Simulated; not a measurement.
# Timings for Ti22Nb2O48: PBEsol and r²SCAN

The system is a supercell of composition Ti22Nb2O48. A run at the r²SCAN level (72 atoms, 1×1×1 shifted k mesh) needed 3.6 s, on one NVIDIA GB200 GPU and 8 threads of an Arm Neoverse V2. Every run below took under ten seconds.

Cell: 72 atoms, edges of 9.183, 9.183 and 8.817 Å, angles of 90°, 10.33 Å³ per atom. Single point with forces, populations and analysis of states, computed with an electronic-structure code. Settings: plane waves to 500 eV with PAW; a 1×1×1 shifted k mesh; no spin polarisation; symmetry off. r²SCAN took 3.6 s on one NVIDIA GB200 GPU and 8 threads of an Arm Neoverse V2. Result: gap 0.04 eV, largest force 0.043 eV/Å.

Starting cell: 72 atoms, edges of 9.183, 9.183 and 8.817 Å, angles of 90°, 10.33 Å³ per atom. Its atoms' positions may differ from those above. Relaxation of the atoms, computed with an electronic-structure code. Further output: populations. Settings: plane waves to 420 eV with PAW; a 1×1×1 shifted k mesh; no spin polarisation; symmetry off. PBEsol took 7.2 s on one NVIDIA GB200 GPU and 8 threads of an Arm Neoverse V2. Result: gap 0.03 eV.

The r²SCAN run was launched with `dft run in.yaml --threads 8 --pin off --max-ram 118750MiB --runs-dir r --events-out ev --progress --plain --backend cuda --devices 0, --max-vram 170GiB`.

Each time is the wall time of a single run on a host shared with other jobs, which makes it rough. Other jobs may have used the GPU too. The times of the program are those of a development build of December 2026. Gaps lie between the cell's highest filled and lowest empty level on the k mesh. The 1×1×1 mesh is coarse, and a denser one would cost more. Results belong to these settings; their convergence is not shown here.
